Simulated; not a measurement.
# Timings for AmP: PBE and r²SCAN

The system is a crystal of composition AmP. A run at the r²SCAN level (4 atoms, 10×10×6 k mesh) took 51 s, on 2 threads of an Arm Neoverse V2. Every run below took under a minute.

Cell: 4 atoms, space group P6_3/mmc, edges of 4.023, 4.023 and 6.965 Å, angles of 90°, 90° and 120°, 24.41 Å³ per atom. Single points with forces and stress, computed with an electronic-structure code. Settings: a 10×10×6 k mesh. Each run used 2 threads of an Arm Neoverse V2.

| Method | Basis | Gap (eV) | Pressure (GPa) | Net moment (μB) | Wall time | Notes |
| --- | --- | --- | --- | --- | --- | --- |
| PBE | PAW, 420 eV | none | −10.4 | – | 4.3 s | no spin polarisation |
| r²SCAN | PAW, 500 eV | none | 1.5 | 12.00 | 51 s | spin-polarised; also populations and fields on a grid |

No cost ratio is given, since the runs differ in settings.

The r²SCAN run was launched with `dft run input.yaml --threads 2 --pin off --max-ram 3072MiB --backend cpu --events-out ev --progress --plain --runs-dir out`.

Each time is the wall time of a single run on a host shared with other jobs, which makes it rough. The program was a development build of December 2026, and later builds may differ in speed. With spin, its times can include a search for a lower state. Some runs may not have reached the lowest state. Results belong to these settings; their convergence is not shown here.
